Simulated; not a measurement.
Timings for C2H3Be2N: PBE, B3LYP and more

C2H3Be2N (SMILES [C-]#[N+][Be][Be][CH3]) has 8 atoms, and is taken here as neutral and with spin multiplicity 1. A geometry optimisation at the B3LYP-D4/def2-TZVPP level (173 basis functions) needed 11 s, on 4 threads of an Arm Neoverse V1. Every run below took under a minute.

Neighbour distances at the start include: C–N 1.20 Å, Be–N 1.55 Å, Be–C 1.68 Å, Be–Be 2.07 Å. Geometry optimisations, run with an electronic-structure code.

Method     Basis                       Energy (hartree)  Dipole (D)  Wall time  Hardware
PBE-D4     def2-SVP (75 functions)     −161.87180        3.14        1.3 s      2 threads, AMD EPYC 9R45 (Zen 5)
r²SCAN-D4  def2-TZVPP (173 functions)  −162.19213        3.18        15 s       4 threads, Arm Neoverse V1
HF         6-31G* (81 functions)       −161.21916        2.57        2.0 s      2 threads, AMD EPYC 9R45 (Zen 5)
B3LYP-D4   def2-TZVPP (173 functions)  −162.32680        3.05        11 s       4 threads, Arm Neoverse V1
PBE0-D4    def2-TZVPP (173 functions)  −162.08098        3.13        6.0 s      4 threads, Intel Xeon 6975P-C (Granite Rapids)

No ratio to PBE-D4/def2-SVP is drawn for r²SCAN-D4/def2-TZVPP, B3LYP-D4/def2-TZVPP or PBE0-D4/def2-TZVPP, since the runs differ in hardware and settings.

The B3LYP-D4/def2-TZVPP run was launched with:
    dft run input.yaml --threads 4 --pin off --max-ram 10240MiB --backend cpu --events-out ev --progress --plain --runs-dir out

Each time is the wall time of a single run on a shared host, where other jobs can slow it. The program was a development build of December 2026, and later builds may differ in speed. Unless noted, its times include a search for a lower state from other starts. Results belong to these settings; their convergence is not shown here.
